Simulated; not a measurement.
# LaCuAl3: results and run times by method

The system is a periodic cell of composition LaCuAl3. A run at the r²SCAN level (25 atoms, 3×3×3 k mesh) needed 5.9 s, on 8 threads of an Intel Xeon 6975P-C (Granite Rapids). Every run below took under ten seconds.

Cell: 25 atoms, space group I4mm, edges of 8.563 Å, angles of 103.8°, 112.4° and 112.4°, 19.19 Å³ per atom. Single point with forces, stress and fields on a grid, computed with an electronic-structure code. Settings: plane waves to 420 eV with PAW; a 3×3×3 k mesh; no spin polarisation. PBEsol took 8.5 s on 8 threads of an AMD EPYC 7R43 (Zen 3). Result: no gap, pressure 0.0 GPa, largest force 0.060 eV/Å.

Another cell: 25 atoms, space group I4mm, edges of 8.624 Å, angles of 103.6°, 112.5° and 112.5°, 19.60 Å³ per atom. Single point with forces and stress, run with an electronic-structure code. Settings: plane waves to 500 eV with PAW; a 3×3×3 k mesh; no spin polarisation. r²SCAN took 5.9 s on 8 threads of an Intel Xeon 6975P-C (Granite Rapids). Result: no gap, pressure 0.0 GPa, largest force 0.083 eV/Å.

The r²SCAN run was launched with `dft run input.yaml --threads 8 --pin off --max-ram 14336MiB --backend cpu --events-out ev --progress --plain --runs-dir out`.

Each time is the wall time of a single run on a host shared with other jobs, which makes it rough. The program was a development build of December 2026, and later builds may differ in speed. Results belong to these settings; their convergence is not shown here.
